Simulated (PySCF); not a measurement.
How long does PBE0 take for C3HClO?

C3HClO (SMILES O=c1cc1Cl) has 6 atoms, and is taken here as neutral and with spin multiplicity 1. A run at the PBE0-D3(BJ)/def2-TZVP level (167 basis functions) finished in 6.5 s in PySCF, on 1 thread of an Arm Neoverse N1. Every run below took under a minute.

Neighbour distances: C–Cl 1.68 Å, C–O 1.19 Å, C–C 1.35 to 1.44 Å, C–H 1.07 Å. The geometry need not be a minimum. Single points, computed with PySCF 2.14.0. Each run used 1 thread of an Intel Xeon at 2.5 GHz (Skylake/Cascade Lake).

Method  Basis                   Energy (hartree)  Correlation energy (hartree)  HOMO–LUMO gap (eV)  Dipole (D)  Wall time  Notes
AM05    LANL2DZ (46 functions)  −203.52378        –                             3.63                3.42        11 s       density fitting; core potential
MP2     6-31G (51 functions)    −648.73240        −0.43613                      –                   –           2.5 s      density fitting with def2-universal-jkfit

No ratio is drawn from the two times, since the runs differ in settings.

Another geometry was used too. Neighbour distances: C–Cl 1.69 Å, C–O 1.19 Å, C–C 1.34 to 1.44 Å, C–H 1.09 Å. Single point, computed with PySCF 2.14.0 (with in-house routines). Settings: def2-TZVP (167 functions); density fitting. PBE0-D3(BJ) took 6.5 s on 1 thread of an Arm Neoverse N1. Result: energy −649.97532 hartree, HOMO–LUMO gap 6.09 eV, dipole 3.57 D.

The MP2/6-31G run was launched with:
    OMP_NUM_THREADS=1 python run.py

Times are wall-clock times, each measured once on a shared host, where other jobs can slow it. Results belong to these settings; their convergence is not shown here.
